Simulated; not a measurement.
# What revPBE and B3LYP cost for C2H9ClOSi

C2H9ClOSi has 14 atoms, and is taken here as neutral and with spin multiplicity 1. A geometry optimisation at the B3LYP-D4/def2-SVP level (123 basis functions) needed 2.2 min, on 4 threads of an Arm Neoverse N1.

Neighbour distances at the start include: Si–Cl 2.08 Å, Si–O 1.72 Å, C–O 1.41 Å, Si–H 1.47 to 1.48 Å. No bond of normal length joins CH5ClOSi and CH4, which come within 2.27 Å. Geometry optimisation, run with an electronic-structure code. Settings: def2-SVP (123 functions); unrestricted. B3LYP-D4 took 2.2 min on 4 threads of an Arm Neoverse N1. Result: energy −906.31960 hartree, dipole 1.58 D.

Neighbour distances at the start include: Si–Cl 2.21 Å, Si–O 1.76 Å, C–O 1.48 Å, Si–H 1.49 to 1.52 Å. No bond of normal length joins CH5ClOSi and CH4, which come within 2.27 Å. Geometry optimisation, run with an electronic-structure code. Settings: 6-31G (71 functions). revPBE-D4 took 31 s on 1 thread of an Arm Neoverse V1. Result: energy −906.30387 hartree, dipole 2.60 D.

The B3LYP-D4/def2-SVP run was launched with `dft run input.yaml --threads 4 --pin off --max-ram 5120MiB --backend cpu --events-out ev --progress --plain --runs-dir out`.

Each time is the wall time of a single run on a shared host, where other jobs can slow it. The program was a development build of December 2026, and later builds may differ in speed. Unless noted, its times include a search for a lower state from other starts. Results belong to these settings; their convergence is not shown here.
